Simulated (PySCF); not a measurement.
# What ωB97X-D and PBE0 cost for C5H4F4O2

C5H4F4O2 (SMILES O=C(C1OCC1F)C(F)(F)F) has 15 atoms, and is taken here as neutral and with spin multiplicity 1. An NMR calculation at the PBE0/pcSseg-1 level (207 basis functions) took 39 s in PySCF, on 1 thread of an Arm Neoverse V1.

Neighbour distances: C–F 1.32 to 1.36 Å, C–O 1.20 to 1.43 Å, C–C 1.51 to 1.55 Å, C–H 1.10 Å. NMR calculations, run with PySCF 2.14.0 (with in-house routines). Settings: density fitting. Each run used 1 thread of an Arm Neoverse V1.

| Method | Basis | Mean C shielding (ppm) | Mean H shielding (ppm) | HOMO–LUMO gap (eV) | Wall time | Notes |
| --- | --- | --- | --- | --- | --- | --- |
| PBE0 | pcSseg-1 (207 functions) | 67.8 | 26.00 | 5.96 | 39 s | continuum solvent, chloroform; also field gradients |
| ωB97X-D | pcSseg-2 (452 functions) | 64.8 | 26.37 | 9.81 | 3.4 min |  |

No cost ratio is given, since the runs differ in settings.

Each time is the wall time of a single run on a shared host, where other jobs can slow it. Results belong to these settings; their convergence is not shown here.
